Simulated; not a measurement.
# Ga64As63H at 3 levels of theory: results, times and hardware

The system is a supercell of composition Ga64As63H with a charge of +1 per cell. A run at the HSE06 level (128 atoms, 1×1×1 k mesh) took 3.7 min, on one NVIDIA H100 GPU and 4 threads of an AMD EPYC 7R13 (Zen 3), building on an earlier run.

Cell: 128 atoms, edges of 16.023 Å, angles of 60°, 22.72 Å³ per atom. Single points with forces, run with an electronic-structure code. Settings: spin-polarised; total moment held. Hardware for each run: one NVIDIA H100 GPU and 4 threads of an AMD EPYC 7R13 (Zen 3).
- PBE (plane waves to 420 eV with PAW (an earlier set); 1×1×1 mesh; started from an earlier run): 7.6 s; gap 0.11 eV, largest force 0.084 eV/Å, net moment 1.00 μB
- r²SCAN (plane waves to 500 eV with PAW (an earlier set); 2×2×2 shifted mesh): 69 s; gap 0.18 eV, largest force 0.266 eV/Å, net moment 1.00 μB
- HSE06 (plane waves to 420 eV with PAW (an earlier set); 1×1×1 mesh; started from an earlier run; also populations, field gradients and analysis of states): 3.7 min; largest force 0.269 eV/Å

No ratio to PBE is drawn for r²SCAN or HSE06, since the runs differ in settings. At one k point in this cell, the results of HSE06 may be off.

Each time is the wall time of a single run on a host shared with other jobs, which makes it rough. Other jobs may have used the GPU too. The program was a development build of December 2026, and later builds may differ in speed. With spin, its times can include a search for a lower state. Gaps lie between the cell's highest filled and lowest empty level on the k mesh. The results hold for the settings shown, and need not be converged.
